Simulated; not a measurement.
# CH4ClSSi: results and run times by method

CH4ClSSi (SMILES C[SiH]([S])Cl) has 8 atoms, and is taken here as neutral and with spin multiplicity 2. A run at the CCSD(T)/def2-TZVPP level (213 basis functions) needed 76 s, on 4 threads of an Intel Xeon 6975P-C (Granite Rapids). Every run below took under five minutes.

Neighbour distances include: Si–Cl 2.06 Å, Si–S 2.11 Å, Si–C 1.86 Å, Si–H 1.48 Å. Single points, computed with an electronic-structure code. Settings: unrestricted. Each run used 4 threads of an Intel Xeon 6975P-C (Granite Rapids).

| Method | Basis | Energy (hartree) | Correlation energy (hartree) | Dipole (D) | Wall time | Notes |
| --- | --- | --- | --- | --- | --- | --- |
| BLYP-D4 | def2-TZVPP (213 functions) | −1188.48384 | – | – | 6.0 s |  |
| revPBE-D4 | def2-TZVPP (213 functions) | −1188.29158 | – | – | 6.0 s |  |
| B97M-V | def2-TZVPP (213 functions) | −1188.21014 | – | – | 16 s |  |
| r²SCAN-D4 | def2-TZVPP (213 functions) | −1188.39802 | – | 1.98 | 11 s | also forces |
| CAM-B3LYP-D4 | def2-TZVPP (213 functions) | −1188.51499 | – | – | 9.0 s |  |
| HSE06-D4 | def2-TZVPP (213 functions) | −1188.02331 | – | – | 8.0 s |  |
| PBE0-D4 | def2-TZVPP (213 functions) | −1188.04790 | – | – | 8.0 s |  |
| B2PLYP | def2-TZVPP (213 functions) | −1188.08565 | – | – | 8.0 s | 16 frozen orbitals |
| MP2 | def2-QZVPP (387 functions) | −1187.00555 | −0.68238 | – | 39 s | 16 frozen orbitals |
| RPA@PBE | def2-TZVPP (213 functions) | −1187.33183 | −1.09909 | – | 11 s | 16 frozen orbitals |
| CCSD(T) | def2-TZVPP (213 functions) | −1187.00438 | −0.71604 | – | 76 s | 16 frozen orbitals |

No ratio to BLYP-D4/def2-TZVPP is drawn for the higher levels, because of different settings or searches for a lower state.

The CCSD(T)/def2-TZVPP run was launched with `dft run in.yaml --threads 4 --pin off --events-out ev --progress --plain --max-ram 10444MiB`.

Times are wall-clock times, each measured once on a host shared with other jobs, which makes it rough. The times of the program are those of a development build of December 2026. Unless noted, its times include a search for a lower state from other starts. The results hold for the settings shown, and need not be converged.
